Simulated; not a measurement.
# Timings for RhCdF: PBE and r²SCAN

The system is a crystal of composition RhCdF. A run at the r²SCAN level (6 atoms, 10×10×4 k mesh) needed 36 s, on 1 thread of an Arm Neoverse V2. Every run below took under five minutes.

Cell: 6 atoms, space group P4/nmm, edges of 2.964, 2.964 and 10.320 Å, angles of 90°, 15.11 Å³ per atom. Single points with forces and stress, computed with an electronic-structure code. Settings: a 10×10×4 k mesh; no spin polarisation. Each one ran with 1 thread of an Arm Neoverse V2.

| Method | Basis | Gap (eV) | Pressure (GPa) | Largest force (eV/Å) | Wall time | Notes |
| --- | --- | --- | --- | --- | --- | --- |
| PBE | PAW, 420 eV | none | 0.0 | 0.001 | 77 s | also bands on a path, DOS, Bader charges, populations and fields on a grid |
| r²SCAN | PAW, 500 eV | none | −4.8 | 0.244 | 36 s |  |

No cost ratio is given, since the runs differ in settings.

The r²SCAN run was launched with `dft run input.yaml --threads 1 --pin off --max-ram 2560MiB --backend cpu --events-out ev --progress --plain --runs-dir out`.

Each time is the wall time of a single run on a host shared with other jobs, which makes it rough. The times of the program are those of a development build of December 2026. The results hold for the settings shown, and need not be converged.
